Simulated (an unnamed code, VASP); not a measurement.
# Timings for LiHg3: PBEsol, HSE06 and more

The system is a crystal of composition LiHg3. A run at the HSE06 level (4 atoms, 6×6×6 k mesh) took 7.8 min in the unnamed code, on 2 threads of an Arm Neoverse V2.

Cell: 4 atoms, space group Fm-3m, edges of 5.051 Å, angles of 60°, 22.78 Å³ per atom. Single points with forces, stress, DOS, populations and fields on a grid, computed with the unnamed code. Settings: plane waves to 420 eV with PAW; a 6×6×6 k mesh; no spin polarisation. Each one ran with 2 threads of an Arm Neoverse V2.
- HSE06 (also bands on a path): 7.8 min; no gap, pressure −1.6 GPa
- PBE0: 2.6 min; no gap, pressure −1.7 GPa

No ratio is drawn from the two times, since the runs differ in settings.

Another cell: 4 atoms, space group Fm-3m, edges of 4.989 Å, angles of 60°, 21.96 Å³ per atom. Single point with fields on a grid, run with VASP 6.6.1. Settings: plane waves to 750 eV with PAW (Hg, Li_sv); a 4×4×4 k mesh; no spin polarisation. PBEsol result: no gap, pressure −3.3 GPa.

The HSE06 run was launched with `dft run input.yaml --threads 2 --pin off --max-ram 5120MiB --backend cpu --events-out ev --progress --plain --runs-dir out`.

Times are wall-clock times, each measured once on a host shared with other jobs, which makes it rough. The times of the unnamed code are those of a development build of December 2026. Results belong to these settings; their convergence is not shown here.
